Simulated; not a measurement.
How long does BHLYP take for SnSi3ClF9?

SnSi3ClF9 has 14 atoms, and is taken here with a charge of +1 and with spin multiplicity 2. A run at the BHLYP/ANO-RCC-VTZP level (474 basis functions) needed 24 s, on one NVIDIA H100 GPU and 11 threads of an AMD EPYC 7R13 (Zen 3). Every run below took under a minute.

Neighbour distances: Sn–Cl 2.33 Å, Sn–Si 2.56 Å, Si–F 1.57 to 1.58 Å. Single point, computed with an electronic-structure code. Settings: ANO-RCC-VTZP (474 functions); unrestricted. BHLYP took 24 s on one NVIDIA H100 GPU and 11 threads of an AMD EPYC 7R13 (Zen 3). Result: energy −8408.26599 hartree.

Another geometry was used too. Neighbour distances: Sn–Cl 2.45 Å, Sn–Si 2.15 to 2.77 Å, Si–F 1.15 to 1.88 Å. The geometry need not be a minimum. Single point with forces, computed with an electronic-structure code. Settings: def2-mTZVP (295 functions); unrestricted; core potential. r²SCANh took 4.3 s on one NVIDIA H100 GPU and 11 threads of an AMD EPYC 7R13 (Zen 3). Result: energy −2441.09135 hartree.

The BHLYP/ANO-RCC-VTZP run was launched with:
    dft run in.yaml --threads 11 --pin off --events-out ev --progress --plain --max-ram 120832MiB --backend cuda --devices 0, --max-vram 75GiB

Times are wall-clock times, each measured once on a host shared with other jobs, which makes it rough. The times of the program are those of a development build of December 2026. Unless noted, its times include a search for a lower state from other starts. The results hold for the settings shown, and need not be converged.
